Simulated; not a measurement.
# How long does r²SCAN take for C5H5NO3?

C5H5NO3 (SMILES COc1cc(=O)nco1) has 14 atoms, and is taken here as neutral and with spin multiplicity 1. A run at the r²SCAN-D4/def2-SVP level (151 basis functions) finished in 2.0 s, on 4 threads of an Arm Neoverse V1. Every run below took under ten seconds.

Neighbour distances: C–O 1.20 to 1.42 Å, C–N 1.25 to 1.42 Å, C–C 1.35 to 1.46 Å, C–H 1.08 to 1.09 Å. Single points, run with an electronic-structure code. Each run used 4 threads of an Arm Neoverse V1.
- r²SCAN-D4 (def2-SVP, 151 functions; no search from other starts): 2.0 s; energy −473.33190 hartree
- HF (STO-3G, 50 functions): 0.24 s; energy −465.14720 hartree

No ratio is drawn from the two times, since the runs differ in settings.

The r²SCAN-D4/def2-SVP run was launched with `dft run input.yaml --threads 4 --pin off --max-ram 7830MiB --events-out events.jsonl --progress --plain --runs-dir runs`.

Each time is the wall time of a single run on a shared host, where other jobs can slow it. The program was a development build of December 2026, and later builds may differ in speed. Unless noted, its times include a search for a lower state from other starts. The results hold for the settings shown, and need not be converged.
